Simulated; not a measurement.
# Cu2I2 at 3 levels of theory: results, times and hardware

Cu2I2 has 4 atoms, and is taken here with a charge of −1 and with spin multiplicity 2. A run at the PBE0-D4/def2-TZVPD level (214 basis functions) finished in 18 s, on 4 threads of an Arm Neoverse V2, building on an earlier run. Every run below took under a minute.

Neighbour distances: Cu–I 2.54 Å, Cu–Cu 2.37 Å. Single points, computed with an electronic-structure code. Settings: def2-TZVPD (214 functions); unrestricted; no search from other starts; core potential; started from an earlier run. Hardware for each run: 4 threads of an Arm Neoverse V2.
- PBE-D4: 8.5 s; energy −3876.16871 hartree
- r²SCAN-D4: 21 s; energy −3876.87750 hartree
- PBE0-D4: 18 s; energy −3876.20612 hartree

No ratio to PBE-D4 is drawn for r²SCAN-D4 or PBE0-D4, because of a start from an earlier run. The highest filled level lies above zero in at least one run, where the extra charge is then held only by the finite basis.

The PBE0-D4 run was launched with `dft run in.yaml --threads 4 --pin off --events-out ev --progress --plain --max-ram 3916MiB`.

Each time is the wall time of a single run on a shared host, where other jobs can slow it. The times of the program are those of a development build of December 2026. The results hold for the settings shown, and need not be converged.
